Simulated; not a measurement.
# How long does r²SCAN take for Be3CdTe4?

The system is a crystal of composition Be3CdTe4. A run at the r²SCAN level (8 atoms, 8×8×8 k mesh) took 1.7 min, on 1 thread of an Intel Xeon at 2.7 GHz. Every run below took under ten minutes.

Cell: 8 atoms, space group I-42m, edges of 7.196 Å, angles of 131.4°, 131.4° and 71.1°, 25.63 Å³ per atom. Single points with forces and stress, computed with an electronic-structure code. Settings: an 8×8×8 k mesh; no spin polarisation. Hardware for each run: 1 thread of an Intel Xeon at 2.7 GHz.
- PBE (plane waves to 420 eV with PAW; also bands on a path, DOS, Bader charges and populations): 6.8 min; gap 2.06 eV, pressure 0.0 GPa, largest force 0.001 eV/Å
- r²SCAN (plane waves to 500 eV with PAW): 1.7 min; gap 2.40 eV, pressure −0.5 GPa, largest force 0.108 eV/Å

No ratio is drawn from the two times, since the runs differ in settings.

The r²SCAN run was launched with `dft run input.yaml --threads 1 --pin off --max-ram 2560MiB --backend cpu --events-out ev --progress --plain --runs-dir out`.

Times are wall-clock times, each measured once on a host shared with other jobs, which makes it rough. The times of the program are those of a development build of December 2026. Gaps are read on the k mesh, which can miss the band edges. Results belong to these settings; their convergence is not shown here.
